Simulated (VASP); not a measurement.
# K3SO4F at 3 levels of theory: results, times and hardware

The system is a crystal of composition K3SO4F. A run at the r²SCAN level (18 atoms, 5×5×5 k mesh) finished in 61 min in VASP, with 1 MPI rank on an AMD EPYC 7R13 (Zen 3).

Cell: 18 atoms, space group I4/mcm, edges of 7.610 Å, angles of 121.9°, 121.9° and 86.7°, 16.78 Å³ per atom. Single points with forces, stress and field gradients, computed with VASP 6.6.1. Settings: plane waves to 520 eV with PAW (F, K_sv, O, S); a 5×5×5 k mesh; no spin polarisation.
- LDA: 4.0 min on one NVIDIA H100 GPU and 1 MPI rank on an AMD EPYC 7R13 (Zen 3); gap 4.90 eV, pressure −5.6 GPa, largest force 0.615 eV/Å
- PBE: 25 min with 1 MPI rank on an Intel Xeon 6975P-C (Granite Rapids); gap 5.24 eV, pressure 0.1 GPa, largest force 0.033 eV/Å
- r²SCAN: 61 min with 1 MPI rank on an AMD EPYC 7R13 (Zen 3); gap 5.93 eV, pressure −3.2 GPa, largest force 0.615 eV/Å

No ratio to PBE is drawn for r²SCAN, since the runs differ in hardware and settings. From PBE to r²SCAN the gap goes from 5.24 to 5.93 eV. The time of r²SCAN includes a first step with PBE, which took 12 min. A busy host probably lengthened the run of r²SCAN.

Each step of the r²SCAN run was launched with `mpirun -np 1 vasp_std > vasp.out`.

Times are wall-clock times, each measured once on a shared host, where other jobs can slow it. Other jobs may have used the GPU too. Gaps are read on the k mesh, which can miss the band edges. The results hold for the settings shown, and need not be converged.
